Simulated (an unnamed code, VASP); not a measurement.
# What RPBE and r²SCAN cost for LuOs2B2

The system is a crystal of composition LuOs2B2. A run at the r²SCAN level (5 atoms, 10×10×10 k mesh) took 11 min in VASP, with 1 MPI rank on an Intel Xeon.

Cell: 5 atoms, space group I4/mmm, edges of 3.787, 3.787 and 5.151 Å, angles of 68.4°, 68.4° and 90°, 12.62 Å³ per atom. Single points with forces and stress, computed with VASP 6.6.1. Settings: no spin polarisation.

| Method | Basis | k mesh | Gap (eV) | Pressure (GPa) | Largest force (eV/Å) | Wall time | Hardware | Notes |
| --- | --- | --- | --- | --- | --- | --- | --- | --- |
| RPBE | PAW (B, Lu, Os), 600 eV | 5×5×5 | none | 18.6 | 0.768 | 77 s | 1 MPI rank, Intel Xeon Platinum 8259CL (Cascade Lake) |  |
| r²SCAN | PAW (B, Lu, Os), 660 eV | 10×10×10 | none | 11.9 | 0.373 | 11 min | 1 MPI rank, Intel Xeon | also fields on a grid |

No cost ratio is given, since the runs differ in hardware and settings. The time of r²SCAN includes a first step with PBE, which took 2.8 min.

Starting cell: 5 atoms, space group I4/mmm, edges of 3.858, 3.858 and 5.248 Å, angles of 68.4°, 68.4° and 90°, 13.35 Å³ per atom. Relaxation of cell and atoms, computed with the unnamed code. Further output: fields on a grid. Settings: plane waves to 500 eV with PAW; a 5×5×5 k mesh; no spin polarisation; r²SCAN. Result: relaxed volume 13.04 Å³/atom, no gap.

Each step of the r²SCAN (VASP) run was launched with `mpirun -np 1 vasp_std > vasp.out`.

Each time is the wall time of a single run on a host shared with other jobs, which makes it rough. Results belong to these settings; their convergence is not shown here.
